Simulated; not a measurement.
# C5H10BP: results and run times by method

C5H10BP (SMILES CC#CB(P)CC) has 17 atoms, and is taken here as neutral and with spin multiplicity 3, which need not be its ground state. A run at the PBE0/def2-SVPD level (224 basis functions) finished in 14 s, on 4 threads of an Arm Neoverse V1. Every run below took under a minute.

Neighbour distances include: B–P 1.92 Å, C–C 1.22 to 1.53 Å, B–C 1.52 to 1.58 Å, P–H 1.42 Å. Single point, run with an electronic-structure code. Settings: def2-SVPD (224 functions); unrestricted. PBE0 took 14 s on 4 threads of an Arm Neoverse V1. Result: energy −561.92532 hartree.

Another geometry was used too. Neighbour distances include: B–P 1.90 Å, C–C 1.21 to 1.53 Å, B–C 1.50 to 1.59 Å, P–H 1.38 Å. Single point, computed with an electronic-structure code. Settings: def2-SVP (152 functions); unrestricted; no search from other starts. r²SCAN-D4 took 4.2 s on 4 threads of an Arm Neoverse V1. Result: energy −562.15497 hartree.

The PBE0/def2-SVPD run was launched with `dft run input.yaml --threads 4 --pin off --max-ram 7830MiB --events-out events.jsonl --progress --plain --runs-dir runs`.

Each time is the wall time of a single run on a host shared with other jobs, which makes it rough. The program was a development build of December 2026, and later builds may differ in speed. Unless noted, its times include a search for a lower state from other starts. The results hold for the settings shown, and need not be converged.
